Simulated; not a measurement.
# CH2Si2: results and run times by method

CH2Si2 has 5 atoms, and is taken here with a charge of −1 and with spin multiplicity 2. A run at the r²SCAN-D4/def2-SVPD level (84 basis functions) took 3.9 s, on 1 thread of an Arm Neoverse V2. Every run below took under ten seconds.

Neighbour distances: Si–C 1.76 Å, Si–H 1.49 Å. No bond of normal length joins CHSi2 and H, which come within 2.06 Å. Single points, run with an electronic-structure code. Settings: unrestricted. Each run used 1 thread of an Arm Neoverse V2.

| Method | Basis | Energy (hartree) | Wall time | Notes |
| --- | --- | --- | --- | --- |
| r²SCAN-D4 | def2-SVPD (84 functions) | −617.88145 | 3.9 s | no search from other starts |
| HF | STO-3G (25 functions) | −609.30305 | 0.46 s |  |

No cost ratio is given, since the runs differ in settings. ⟨S²⟩ of the unrestricted determinant reaches 1.49, against 0.75 for a pure spin state.

The r²SCAN-D4/def2-SVPD run was launched with `dft run input.yaml --threads 1 --pin off --max-ram 2610MiB --events-out events.jsonl --progress --plain --runs-dir runs`.

Times are wall-clock times, each measured once on a host shared with other jobs, which makes it rough. The program was a development build of December 2026, and later builds may differ in speed. Unless noted, its times include a search for a lower state from other starts. Results belong to these settings; their convergence is not shown here.
